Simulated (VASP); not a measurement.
# Timings for Mo3Sb7: PBE, r²SCAN and more

The system is a crystal of composition Mo3Sb7. A relaxation of cell and atoms at the r²SCAN level (20 atoms, 6×6×6 k mesh) needed 19 min in VASP, with 8 MPI ranks on an Intel Xeon Platinum 8559C (Emerald Rapids).

Starting cell: 20 atoms, space group Im-3m, edges of 8.332 Å, angles of 109.5°, 22.26 Å³ per atom. Relaxations of cell and atoms, computed with VASP 6.6.1. Settings: plane waves to 600 eV with PAW (Mo_sv, Sb); a 6×6×6 k mesh; no spin polarisation.

| Method | Relaxed volume (Å³/atom) | Gap (eV) | Wall time | Hardware |
| --- | --- | --- | --- | --- |
| PBE | 22.54 | none | 17 min | 8 MPI ranks, Intel Xeon Platinum 8259CL (Cascade Lake) |
| PBEsol | 21.72 | none | 29 min | 8 MPI ranks, Intel Xeon Platinum 8259CL (Cascade Lake) |
| r²SCAN | 22.27 | none | 19 min | 8 MPI ranks, Intel Xeon Platinum 8559C (Emerald Rapids) |

No ratio to PBE is drawn for r²SCAN, since the runs differ in hardware. The cell relaxes to 22.27 Å³ per atom with r²SCAN, against 22.54 with PBE.

The r²SCAN run was launched with `mpirun -np 8 vasp_std > vasp.out`.

Times are wall-clock times, each measured once on a shared host, where other jobs can slow it. Results belong to these settings; their convergence is not shown here.
